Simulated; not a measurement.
# The cost of calculations on Pb2O

Pb2O has 3 atoms, and is taken here with a charge of +1 and with spin multiplicity 4, which need not be its ground state. A run at the CCSD(T)/def2-TZVPP level (131 basis functions) needed 29 s, on 4 threads of an Arm Neoverse V1, building on an earlier run.

Neighbour distances: Pb–Pb 3.14 Å, Pb–O 2.38 Å. Single points, run with an electronic-structure code. Settings: unrestricted; no search from other starts; core potential; started from an earlier run. Each run used 4 threads of an Arm Neoverse V1.

| Method | Basis | Energy (hartree) | Correlation energy (hartree) | Wall time | Notes |
| --- | --- | --- | --- | --- | --- |
| BLYP-D4 | def2-TZVP (131 functions) | −460.67691 | – | 1.8 s |  |
| PBE-D4 | def2-TZVP (131 functions) | −460.70417 | – | 1.9 s |  |
| r²SCAN-D4 | def2-TZVP (131 functions) | −460.85909 | – | 9.0 s |  |
| B3LYP-D4 | def2-TZVP (131 functions) | −460.85084 | – | 5.5 s |  |
| PBE0-D4 | def2-TZVP (131 functions) | −460.63051 | – | 5.5 s |  |
| r²SCAN0-D4 | def2-TZVP (131 functions) | −460.72387 | – | 12 s |  |
| PBE-QIDH | def2-TZVP (131 functions) | −460.15341 | – | 4.5 s | 9 frozen orbitals |
| MP2 | def2-TZVP (131 functions) | −459.25461 | −0.92568 | 2.6 s | 9 frozen orbitals |
| RPA@PBE | def2-TZVP (131 functions) | −459.52346 | −1.24916 | 3.4 s | 9 frozen orbitals |
| CCSD(T) | def2-TZVPP (131 functions) | −459.23876 | −0.90982 | 29 s | 9 frozen orbitals |

No ratio to PBE-D4/def2-TZVP is drawn for the higher levels, because of different settings or a start from an earlier run.

The CCSD(T)/def2-TZVPP run was launched with `dft run in.yaml --threads 4 --pin off --events-out ev --progress --plain --max-ram 3916MiB`.

Each time is the wall time of a single run on a host shared with other jobs, which makes it rough. The times of the program are those of a development build of December 2026. Results belong to these settings; their convergence is not shown here.
